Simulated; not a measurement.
LiWO3: results and run times by method

The system is a crystal of composition LiWO3. A run at the r²SCAN level (5 atoms, 8×8×8 k mesh) finished in 11 s, on 1 thread of an Intel Xeon 6975P-C (Granite Rapids). Every run below took under a minute.

Cell: 5 atoms, space group P4mm, edges of 3.941, 3.941 and 3.857 Å, angles of 90°, 11.98 Å³ per atom. Single points with forces and stress, computed with an electronic-structure code. Settings: an 8×8×8 k mesh; no spin polarisation. Hardware for each run: 1 thread of an Intel Xeon 6975P-C (Granite Rapids).

Method  Basis        Gap (eV)  Pressure (GPa)  Largest force (eV/Å)  Wall time  Notes
PBE     PAW, 420 eV  none      0.0             0.000                 55 s       also bands on a path, DOS, Bader charges, populations and fields on a grid
r²SCAN  PAW, 500 eV  none      −4.7            0.051                 11 s

No cost ratio is given, since the runs differ in settings.

The r²SCAN run was launched with:
    dft run input.yaml --threads 1 --pin off --max-ram 2560MiB --backend cpu --events-out ev --progress --plain --runs-dir out

Times are wall-clock times, each measured once on a host shared with other jobs, which makes it rough. The times of the program are those of a development build of December 2026. Results belong to these settings; their convergence is not shown here.
